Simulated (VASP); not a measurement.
# Timings for InF: LDA, r²SCAN and more

The system is a crystal of composition InF. A run at the r²SCAN level (2 atoms, 13×13×13 k mesh) needed 2.2 min in VASP, with 1 MPI rank on an Intel Xeon 6975P-C (Granite Rapids).

Cell: 2 atoms, space group F-43m, edges of 4.249 Å, angles of 60°, 27.12 Å³ per atom. Single points with field gradients, run with VASP 6.6.1. Settings: plane waves to 520 eV with PAW (F, In_d); a 13×13×13 k mesh; no spin polarisation. Each run used 1 MPI rank on an Intel Xeon 6975P-C (Granite Rapids).

| Method | Gap (eV) | Pressure (GPa) | Wall time |
| --- | --- | --- | --- |
| LDA | 1.86 | −3.6 | 27 s |
| PBEsol | 1.85 | −2.0 | 27 s |
| r²SCAN | 2.06 | −1.6 | 2.2 min |

On like hardware and at like settings, r²SCAN took about 4.7 times as long as LDA. From LDA to r²SCAN the gap goes from 1.86 to 2.06 eV. The time of r²SCAN includes a first step with PBE, which took 21 s.

Each step of the r²SCAN run was launched with `mpirun -np 1 vasp_std > vasp.out`.

Each time is the wall time of a single run on a host shared with other jobs, which makes it rough. Gaps are read on the k mesh, which can miss the band edges. Results belong to these settings; their convergence is not shown here.
